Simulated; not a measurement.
# C2H5GeNOSi: results and run times by method

C2H5GeNOSi (SMILES N#C[SiH2][GeH2][CH]=O) has 11 atoms, and is taken here as neutral and with spin multiplicity 3, which need not be its ground state. A run at the PBE0/def2-SVPD level (185 basis functions) took 7.2 s, on 2 threads of an Intel Xeon 6975P-C (Granite Rapids). Every run below took under ten seconds.

Neighbour distances include: Ge–Si 2.38 Å, Ge–C 2.01 Å, Si–C 1.86 Å, C–O 1.20 Å. Single point, run with an electronic-structure code. Settings: def2-SVPD (185 functions); unrestricted. PBE0 took 7.2 s on 2 threads of an Intel Xeon 6975P-C (Granite Rapids). Result: energy −2574.43957 hartree.

Another geometry was used too. Neighbour distances include: Ge–Si 2.36 Å, Ge–C 2.00 Å, Si–C 1.87 Å, C–O 1.20 Å. Single point, computed with an electronic-structure code. Settings: def2-SVP (131 functions); unrestricted; no search from other starts. r²SCAN-D4 took 2.8 s on 2 threads of an Intel Xeon 6975P-C (Granite Rapids). Result: energy −2574.89928 hartree.

The PBE0/def2-SVPD run was launched with `dft run input.yaml --threads 2 --pin off --max-ram 5220MiB --events-out events.jsonl --progress --plain --runs-dir runs`.

Each time is the wall time of a single run on a shared host, where other jobs can slow it. The times of the program are those of a development build of December 2026. Unless noted, its times include a search for a lower state from other starts. Results belong to these settings; their convergence is not shown here.
